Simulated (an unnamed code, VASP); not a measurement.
# What r²SCAN cost for Mo8Si6C6

The system is an interface cell of composition Mo8Si6C6. A relaxation of the atoms at the r²SCAN+rVV10 level (20 atoms, 9×7×1 k mesh) took 9.4 min in the unnamed code, on 4 threads of an Intel Xeon Platinum 8559C (Emerald Rapids).

Starting cell: 20 atoms, edges of 3.078, 4.353 and 28.835 Å, angles of 90°. Relaxation of the atoms, computed with the unnamed code. Settings: plane waves to 500 eV with PAW (an earlier set); a 9×7×1 k mesh; no spin polarisation. r²SCAN+rVV10 took 9.4 min on 4 threads of an Intel Xeon Platinum 8559C (Emerald Rapids). Result: no gap.

Another structure of this composition: 20 atoms, edges of 3.097, 4.380 and 28.920 Å, angles of 90°. Single point with forces, stress and fields on a grid, run with VASP 6.6.1. Settings: plane waves to 520 eV with PAW (C, Mo_sv, Si); a 12×8×1 k mesh; no spin polarisation; PBE. Result: no gap, largest force 0.027 eV/Å.

The r²SCAN+rVV10 run was launched with `dft run input.yaml --threads 4 --pin off --max-ram 10240MiB --backend cpu --events-out ev --progress --plain --runs-dir out`.

Each time is the wall time of a single run on a shared host, where other jobs can slow it. The unnamed code was a development build of December 2026, and later builds may differ in speed. Results belong to these settings; their convergence is not shown here.
